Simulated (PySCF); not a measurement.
# How long does PBE0 take for C4H7F3Ge?

C4H7F3Ge (SMILES C=C[CH2][GeH2][C](F)(F)F) has 15 atoms, and is taken here as neutral and with spin multiplicity 1. A TDDFT calculation at the PBE0/def2-SVPD level (243 basis functions) took 90 s in PySCF, on 1 thread of an Arm Neoverse N1. Every run below took under five minutes.

Neighbour distances include: Ge–C 1.99 to 2.01 Å, C–F 1.35 Å, C–C 1.32 to 1.49 Å, Ge–H 1.50 Å. TDDFT calculations with polarisability, run with PySCF 2.14.0 (with in-house routines). Settings: density fitting.

| Method | Basis | Lowest singlet excitation (eV) | HOMO–LUMO gap (eV) | Wall time | Hardware | Notes |
| --- | --- | --- | --- | --- | --- | --- |
| HCTH407 | 6-31G* (144 functions) | 6.13 | 5.34 | 33 s | 1 thread, Arm Neoverse V1 | 6 singlets and 2 triplets |
| KT2 | 3-21G (99 functions) | 6.24 | 5.45 | 22 s | 1 thread, Arm Neoverse V1 | 3 singlets and 5 triplets; also fields on a grid |
| PBE0 | def2-SVPD (243 functions) | 6.58 | 7.22 | 90 s | 1 thread, Arm Neoverse N1 | 6 singlets and 2 triplets |

No ratio to HCTH407/6-31G* is drawn for PBE0/def2-SVPD, since the runs differ in hardware and settings.

Times are wall-clock times, each measured once on a host shared with other jobs, which makes it rough. Results belong to these settings; their convergence is not shown here.
